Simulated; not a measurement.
# How long does r²SCAN take for TiTa3Si8?

The system is a crystal of composition TiTa3Si8. A run at the r²SCAN level (12 atoms, 6×6×8 k mesh) needed 3.3 min, on 4 threads of an Arm Neoverse V1. Every run below took under five minutes.

Cell: 12 atoms, space group C222, edges of 6.036, 6.036 and 4.799 Å, angles of 90°, 90° and 92°, 14.56 Å³ per atom. Single points with forces, stress, bands on a path, DOS and populations, run with an electronic-structure code. Settings: a 6×6×8 k mesh; no spin polarisation. Each run used 4 threads of an Arm Neoverse V1.

| Method | Basis | Gap (eV) | Pressure (GPa) | Largest force (eV/Å) | Wall time | Notes |
| --- | --- | --- | --- | --- | --- | --- |
| LDA | PAW, 420 eV | none | −7.7 | 0.031 | 1.9 min |  |
| PBE | PAW, 420 eV | none | 0.0 | 0.001 | 1.7 min | also fields on a grid |
| r²SCAN | PAW, 500 eV | none | −3.0 | 0.082 | 3.3 min | also fields on a grid |

No ratio to PBE is drawn for r²SCAN, since the runs differ in settings.

The r²SCAN run was launched with `dft run input.yaml --threads 4 --pin off --max-ram 8192MiB --backend cpu --events-out ev --progress --plain --runs-dir out`.

Each time is the wall time of a single run on a host shared with other jobs, which makes it rough. The program was a development build of December 2026, and later builds may differ in speed. The results hold for the settings shown, and need not be converged.
